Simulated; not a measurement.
# Timings for C3H6ClF: LDA and PBE0

C3H6ClF has 11 atoms, and is taken here with a charge of +1 and with spin multiplicity 2. A run at the PBE0/def2-TZVPD level (251 basis functions) needed 38 s, on 2 threads of an Arm Neoverse V1. Every run below took under a minute.

Neighbour distances: C–Cl 1.81 Å, C–F 1.36 Å, C–C 1.51 Å, C–H 1.10 Å. Single point, run with an electronic-structure code. Settings: def2-TZVPD (251 functions); unrestricted. PBE0 took 38 s on 2 threads of an Arm Neoverse V1. Result: energy −677.29365 hartree.

Another geometry was used too. Neighbour distances: C–Cl 1.78 Å, C–F 1.43 Å, C–C 1.42 to 1.63 Å, C–H 0.90 to 1.17 Å. The geometry need not be a minimum. Single point with forces, computed with an electronic-structure code. Settings: def2-SVPD (158 functions); unrestricted. LDA took 3.1 s on 4 threads of an Arm Neoverse V1. Result: energy −673.99215 hartree.

The PBE0/def2-TZVPD run was launched with `dft run input.yaml --threads 2 --pin off --max-ram 4350MiB --events-out events.jsonl --progress --plain --runs-dir runs`.

Each time is the wall time of a single run on a shared host, where other jobs can slow it. The program was a development build of December 2026, and later builds may differ in speed. Unless noted, its times include a search for a lower state from other starts. The results hold for the settings shown, and need not be converged.
